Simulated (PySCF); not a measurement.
# What ωB97X-D and PBE0 cost for C8H10SSi

C8H10SSi (SMILES C1=CC(c2cccs2)[SiH2]C1) has 20 atoms, and is taken here as neutral and with spin multiplicity 1. An NMR calculation at the PBE0/pcSseg-1 level (234 basis functions) took 41 s in PySCF, on 1 thread of an Arm Neoverse V2.

Neighbour distances include: C–S 1.72 to 1.73 Å, Si–C 1.90 to 1.92 Å, C–C 1.34 to 1.51 Å, Si–H 1.49 to 1.50 Å. NMR calculations, computed with PySCF 2.14.0 (with in-house routines). Settings: pcSseg-1 (234 functions); density fitting. Each run used 1 thread of an Arm Neoverse V2.

| Method | Mean C shielding (ppm) | Mean H shielding (ppm) | HOMO–LUMO gap (eV) | Wall time | Notes |
| --- | --- | --- | --- | --- | --- |
| PBE0 | 74.3 | 26.32 | 5.96 | 41 s | continuum solvent, chloroform; also field gradients |
| ωB97X-D | 74.2 | 26.59 | 9.44 | 50 s |  |

No ratio is drawn from the two times, since the runs differ in settings.

Each time is the wall time of a single run on a host shared with other jobs, which makes it rough. Results belong to these settings; their convergence is not shown here.
